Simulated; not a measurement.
# B5 at 6 levels of theory: results, times and hardware

B5 has 5 atoms, and is taken here with a charge of +1 and with spin multiplicity 1. A run at the CCSD(T)/def2-TZVPP level (155 basis functions) took 6.5 s, on 4 threads of an AMD EPYC 9R45 (Zen 5), building on an earlier run. Every run below took under ten seconds.

Neighbour distances: B–B 1.59 to 1.71 Å. Single points, computed with an electronic-structure code. Settings: no search from other starts; started from an earlier run. Each one ran with 4 threads of an AMD EPYC 9R45 (Zen 5).

| Method | Basis | Energy (hartree) | Correlation energy (hartree) | HOMO–LUMO gap (eV) | Wall time | Notes |
| --- | --- | --- | --- | --- | --- | --- |
| PBE-D4 | def2-TZVP (155 functions) | −123.36878 | – | 1.27 | 0.55 s | also forces |
| r²SCAN-D4 | def2-TZVP (155 functions) | −123.46380 | – | 1.50 | 0.80 s |  |
| PBE0-D4 | def2-TZVP (155 functions) | −123.35705 | – | 2.86 | 0.55 s |  |
| r²SCANh-D4 | def2-TZVP (155 functions) | −123.44992 | – | 2.10 | 0.85 s |  |
| ωB97X-V | def2-TZVP (155 functions) | −123.46866 | – | 6.74 | 1.2 s |  |
| CCSD(T) | def2-TZVPP (155 functions) | −123.21858 | −0.55865 | – | 6.5 s | 5 frozen orbitals |

No ratio to PBE-D4/def2-TZVP is drawn for the higher levels, since the runs differ in settings.

The CCSD(T)/def2-TZVPP run was launched with `dft run in.yaml --threads 4 --pin off --events-out ev --progress --plain --max-ram 3916MiB`.

Each time is the wall time of a single run on a host shared with other jobs, which makes it rough. The program was a development build of December 2026, and later builds may differ in speed. Results belong to these settings; their convergence is not shown here.
